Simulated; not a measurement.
# C5H5NOS: results and run times by method

C5H5NOS (SMILES Cc1csc(C=O)n1) has 13 atoms, and is taken here as neutral and with spin multiplicity 1. A run at the CCSD(T)/def2-SVP level (141 basis functions) took 71 s, on 2 threads of an Intel Xeon at 2.5 GHz (Skylake/Cascade Lake). Every run below took under five minutes.

Neighbour distances include: C–S 1.71 to 1.73 Å, C–O 1.20 Å, C–N 1.30 to 1.36 Å, C–C 1.38 to 1.49 Å. Single points, computed with an electronic-structure code. Hardware for each run: 2 threads of an Intel Xeon at 2.5 GHz (Skylake/Cascade Lake).

| Method | Basis | Energy (hartree) | Correlation energy (hartree) | Wall time | Notes |
| --- | --- | --- | --- | --- | --- |
| MP2 | def2-TZVPP (329 functions) | −720.60852 | −1.39929 | 38 s | 12 frozen orbitals |
| CCSD(T) | def2-SVP (141 functions) | −719.92199 | −1.22128 | 71 s | 12 frozen orbitals |

No cost ratio is given, since the runs differ in settings.

Another geometry was used too. Neighbour distances include: C–S 1.71 to 1.76 Å, C–O 1.21 Å, C–N 1.30 to 1.34 Å, C–C 1.37 to 1.49 Å. Single point, run with an electronic-structure code. Settings: def2-SVP (141 functions); no search from other starts. r²SCAN-D4 took 6.0 s on 2 threads of an Intel Xeon at 2.5 GHz (Skylake/Cascade Lake). Result: energy −721.13282 hartree, HOMO–LUMO gap 3.25 eV.

The CCSD(T)/def2-SVP run was launched with `dft run input.yaml --threads 2 --pin off --max-ram 5220MiB --events-out events.jsonl --progress --plain --runs-dir runs`.

Each time is the wall time of a single run on a shared host, where other jobs can slow it. The program was a development build of December 2026, and later builds may differ in speed. Unless noted, its times include a search for a lower state from other starts. Results belong to these settings; their convergence is not shown here.
